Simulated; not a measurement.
# The cost of calculations on CuPHF3

CuPHF3 has 6 atoms, and is taken here with a charge of +1 and with spin multiplicity 2. A run at the PBE0-D4/def2-TZVP level (181 basis functions) took 18 s, on 4 threads of an Intel Xeon at 2.5 GHz, building on an earlier run.

Neighbour distances: Cu–P 2.18 Å, P–F 1.58 Å, Cu–H 1.53 Å. Single points, run with an electronic-structure code. Settings: def2-TZVP (181 functions); unrestricted; no search from other starts; started from an earlier run. Hardware for each run: 4 threads of an Intel Xeon at 2.5 GHz.
- PBE-D4: 11 s; energy −2281.25470 hartree
- r²SCAN-D4: 15 s; energy −2281.77295 hartree
- PBE0-D4: 18 s; energy −2281.26771 hartree

No ratio to PBE-D4 is drawn for r²SCAN-D4 or PBE0-D4, because of a start from an earlier run.

The PBE0-D4 run was launched with `dft run in.yaml --threads 4 --pin off --events-out ev --progress --plain --max-ram 3916MiB`.

Each time is the wall time of a single run on a host shared with other jobs, which makes it rough. The program was a development build of December 2026, and later builds may differ in speed. The results hold for the settings shown, and need not be converged.
